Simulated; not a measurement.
# AlB2H4Cl: results and run times by method

AlB2H4Cl (SMILES [BH2][AlH][BH]Cl) has 8 atoms, and is taken here as neutral and with spin multiplicity 1. A run at the CCSD(T)/def2-TZVPP level (202 basis functions) finished in 41 s, on 2 threads of an Arm Neoverse V2.

Neighbour distances: B–Cl 1.76 Å, Al–B 2.11 to 2.13 Å, Al–H 1.60 Å, B–H 1.20 Å. Single points, run with an electronic-structure code. Settings: def2-TZVPP (202 functions). Each run used 2 threads of an Arm Neoverse V2.

| Method | Energy (hartree) | Correlation energy (hartree) | HOMO–LUMO gap (eV) | Wall time | Notes |
| --- | --- | --- | --- | --- | --- |
| PBE-D4 | −754.30151 | – | – | 1.8 s |  |
| r²SCAN-D4 | −754.62024 | – | – | 3.9 s |  |
| B3LYP-D4 | −754.78031 | – | – | 2.1 s |  |
| PBE0-D4 | −754.37831 | – | 4.44 | 2.5 s |  |
| ωB97M-V | −754.64023 | – | – | 8.0 s |  |
| CCSD(T) | −753.64833 | −0.53542 | – | 41 s | 12 frozen orbitals |

At the same numerical settings on the same kind of machine, r²SCAN-D4 took about 2.2 times as long as PBE-D4, ωB97M-V about 4.5 times and CCSD(T) about 23 times.

The CCSD(T) run was launched with `dft run in.yaml --threads 2 --pin off --events-out ev --progress --plain --max-ram 4352MiB`.

Times are wall-clock times, each measured once on a shared host, where other jobs can slow it. The program was a development build of December 2026, and later builds may differ in speed. Unless noted, its times include a search for a lower state from other starts. The results hold for the settings shown, and need not be converged.
